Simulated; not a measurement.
Timings for CH4BNS: PBE, CCSD(T) and more

CH4BNS has 8 atoms, and is taken here as neutral and with spin multiplicity 1. A run at the CCSD(T)/def2-TZVPP level (191 basis functions) finished in 49 s, on 2 threads of an Arm Neoverse V2. Every run below took under a minute.

Neighbour distances include: C–S 1.62 Å, B–N 1.38 Å, B–C 1.58 Å, N–H 1.00 to 1.01 Å. Single points, run with an electronic-structure code. Settings: def2-TZVPP (191 functions). Each run used 2 threads of an Arm Neoverse V2.

Method     Energy (hartree)  Correlation energy (hartree)  HOMO–LUMO gap (eV)  Wall time  Notes
PBE-D4     −518.05614        –                             –                   2.3 s
r²SCAN-D4  −518.28282        –                             –                   3.9 s
B3LYP-D4   −518.42016        –                             –                   2.8 s
PBE0-D4    −518.09809        –                             3.56                2.6 s
ωB97M-V    −518.30938        –                             –                   8.5 s
CCSD(T)    −517.64947        −0.71047                      –                   49 s       8 frozen orbitals

On like hardware and at like settings, r²SCAN-D4 took about 1.7 times as long as PBE-D4, ωB97M-V about 3.7 times and CCSD(T) about 21 times.

The CCSD(T) run was launched with:
    dft run in.yaml --threads 2 --pin off --events-out ev --progress --plain --max-ram 4352MiB

Times are wall-clock times, each measured once on a shared host, where other jobs can slow it. The times of the program are those of a development build of December 2026. Unless noted, its times include a search for a lower state from other starts. The results hold for the settings shown, and need not be converged.
